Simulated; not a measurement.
# BaBrCl at 2 levels of theory: results, times and hardware

The system is a crystal of composition BaBrCl. A relaxation of cell and atoms at the r²SCAN+rVV10 level (6 atoms, 6×6×4 k mesh) took 52 s, on 2 threads of an Arm Neoverse V2. Every run below took under a minute.

Starting cell: 6 atoms, space group P6_3/mmc, edges of 5.183, 5.183 and 7.509 Å, angles of 90°, 90° and 120°, 29.11 Å³ per atom. Relaxation of cell and atoms, run with an electronic-structure code. Further output: fields on a grid. Settings: plane waves to 500 eV with PAW; a 6×6×4 k mesh; no spin polarisation. r²SCAN+rVV10 took 52 s on 2 threads of an Arm Neoverse V2. Result: relaxed volume 29.94 Å³/atom, gap 1.56 eV.

Starting cell: 6 atoms, space group P6_3/mmc, edges of 4.431, 4.431 and 11.287 Å, angles of 90°, 90° and 120°, 31.99 Å³ per atom. Relaxation of cell and atoms, computed with an electronic-structure code. Settings: plane waves to 420 eV with PAW; a 6×6×2 k mesh; no spin polarisation. PBEsol took 30 s on 2 threads of an Arm Neoverse V2. Result: relaxed volume 29.11 Å³/atom, gap 1.06 eV.

The r²SCAN+rVV10 run was launched with `dft run input.yaml --threads 2 --pin off --max-ram 2211MiB --backend cpu --events-out ev --progress --plain --runs-dir out`.

Each time is the wall time of a single run on a host shared with other jobs, which makes it rough. The times of the program are those of a development build of December 2026. Gaps are read on the k mesh, which can miss the band edges. The results hold for the settings shown, and need not be converged.
